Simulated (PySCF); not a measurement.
# Si3P3H11 at 2 levels of theory: results, times and hardware

Si3P3H11 (SMILES [SiH3]PPP([SiH3])[SiH3]) has 17 atoms, and is taken here as neutral and with spin multiplicity 1. A TDDFT calculation at the PBE0/def2-SVPD level (232 basis functions) needed 51 s in PySCF, on 1 thread of an Arm Neoverse V2.

Neighbour distances: P–P 2.15 Å, Si–P 2.24 to 2.25 Å, P–H 1.39 to 1.40 Å, Si–H 1.46 to 1.47 Å. TDDFT calculations with polarisability, run with PySCF 2.14.0 (with in-house routines). Settings: density fitting. Hardware for each run: 1 thread of an Arm Neoverse V2.
- BLYP (ANO-RCC-VDZP, 163 functions; 6 singlets and 5 triplets; continuum solvent, benzene): 31 s; lowest singlet excitation 4.19 eV, HOMO–LUMO gap 4.08 eV
- PBE0 (def2-SVPD, 232 functions; 6 singlets and 2 triplets): 51 s; lowest singlet excitation 4.62 eV, HOMO–LUMO gap 5.79 eV

No ratio is drawn from the two times, since the runs differ in settings.

Times are wall-clock times, each measured once on a shared host, where other jobs can slow it. The results hold for the settings shown, and need not be converged.
